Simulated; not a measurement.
# CH2FGeSi: results and run times by method

CH2FGeSi has 6 atoms, and is taken here with a charge of +1 and with spin multiplicity 1. A run at the r²SCAN-D4/def2-SVP level (88 basis functions) finished in 2.6 s, on 2 threads of an Intel Xeon at 2.5 GHz (Skylake/Cascade Lake). Every run below took under ten seconds.

Neighbour distances: Ge–C 1.88 Å, Si–C 1.80 Å, F–H 0.95 Å, C–H 1.09 Å. No bond of normal length joins CHGeSi and HF, which come within 2.53 Å. Single points, run with an electronic-structure code. Each run used 2 threads of an Intel Xeon at 2.5 GHz (Skylake/Cascade Lake).

| Method | Basis | Energy (hartree) | Wall time | Notes |
| --- | --- | --- | --- | --- |
| r²SCAN-D4 | def2-SVP (88 functions) | −2504.73854 | 2.6 s | no search from other starts |
| HF | STO-3G (39 functions) | −2473.66144 | 1.1 s |  |

No ratio is drawn from the two times, since the runs differ in settings.

The r²SCAN-D4/def2-SVP run was launched with `dft run input.yaml --threads 2 --pin off --max-ram 4350MiB --events-out events.jsonl --progress --plain --runs-dir runs`.

Each time is the wall time of a single run on a host shared with other jobs, which makes it rough. The times of the program are those of a development build of December 2026. Unless noted, its times include a search for a lower state from other starts. The results hold for the settings shown, and need not be converged.
